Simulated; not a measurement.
# Timings for Li16Nb15SiO47: PBE and r²SCAN

The system is a supercell of composition Li16Nb15SiO47. A run at the r²SCAN level (79 atoms, 1×1×1 k mesh) needed 48 s, on 8 threads of an Arm Neoverse V1. Every run below took under five minutes.

Cell: 79 atoms, edges of 11.101 Å, angles of 55.7°, 11.04 Å³ per atom. Single points with forces, run with an electronic-structure code. Settings: spin-polarised; total moment held. Each run used 8 threads of an Arm Neoverse V1.
- PBE (plane waves to 420 eV with PAW (an earlier set); 2×2×2 shifted mesh; started from an earlier run; also populations, field gradients and analysis of states): 2.8 min; gap 0.15 eV, largest force 0.197 eV/Å, net moment 1.00 μB
- r²SCAN (plane waves to 500 eV with PAW (an earlier set); 1×1×1 mesh): 48 s; gap 0.32 eV, largest force 0.379 eV/Å, net moment 1.00 μB

No cost ratio is given, since the runs differ in settings.

The r²SCAN run was launched with `dft run input.yaml --threads 8 --pin off --max-ram 19783MiB --backend cpu --events-out ev --progress --plain --runs-dir out`.

Each time is the wall time of a single run on a host shared with other jobs, which makes it rough. The times of the program are those of a development build of December 2026. With spin, its times can include a search for a lower state. Gaps lie between the cell's highest filled and lowest empty level on the k mesh. The 1×1×1 mesh is coarse, and a denser one would cost more. Results belong to these settings; their convergence is not shown here.
